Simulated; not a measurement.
# How long does r²SCAN take for C3H8Al?

C3H8Al (SMILES C[C+](C)[AlH2]) has 12 atoms, and is taken here with a charge of +1 and with spin multiplicity 1. A run at the r²SCAN-D4/def2-SVP level (100 basis functions) needed 3.3 s, on 1 thread of an Arm Neoverse V2.

Neighbour distances: Al–C 2.09 Å, C–C 1.44 Å, Al–H 1.53 Å, C–H 1.09 to 1.10 Å. Single points, computed with an electronic-structure code. Each one ran with 1 thread of an Arm Neoverse V2.

| Method | Basis | Energy (hartree) | Wall time | Notes |
| --- | --- | --- | --- | --- |
| r²SCAN-D4 | def2-SVP (100 functions) | −360.94969 | 3.3 s | no search from other starts |
| HF | STO-3G (32 functions) | −355.66429 | 0.18 s |  |

No cost ratio is given, since the runs differ in settings.

The r²SCAN-D4/def2-SVP run was launched with `dft run input.yaml --threads 1 --pin off --max-ram 2610MiB --events-out events.jsonl --progress --plain --runs-dir runs`.

Times are wall-clock times, each measured once on a host shared with other jobs, which makes it rough. The program was a development build of December 2026, and later builds may differ in speed. Unless noted, its times include a search for a lower state from other starts. The results hold for the settings shown, and need not be converged.
